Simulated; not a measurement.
# What HF and r²SCAN cost for C5H7BrSi

C5H7BrSi (SMILES CC1=CC=C(Br)[SiH2]1) has 14 atoms, and is taken here as neutral and with spin multiplicity 1. A run at the r²SCAN-D4/def2-SVP level (155 basis functions) finished in 2.5 s, on 4 threads of an Arm Neoverse V1. Every run below took under ten seconds.

Neighbour distances include: C–Br 1.90 Å, Si–C 1.89 to 1.90 Å, C–C 1.34 to 1.49 Å, Si–H 1.46 Å. Single points, computed with an electronic-structure code. Each one ran with 4 threads of an Arm Neoverse V1.

| Method | Basis | Energy (hartree) | Wall time | Notes |
| --- | --- | --- | --- | --- |
| r²SCAN-D4 | def2-SVP (155 functions) | −3057.65942 | 2.5 s | no search from other starts |
| HF | STO-3G (59 functions) | −3021.34306 | 0.28 s |  |

No cost ratio is given, since the runs differ in settings.

The r²SCAN-D4/def2-SVP run was launched with `dft run input.yaml --threads 4 --pin off --max-ram 7830MiB --events-out events.jsonl --progress --plain --runs-dir runs`.

Times are wall-clock times, each measured once on a shared host, where other jobs can slow it. The times of the program are those of a development build of December 2026. Unless noted, its times include a search for a lower state from other starts. The results hold for the settings shown, and need not be converged.
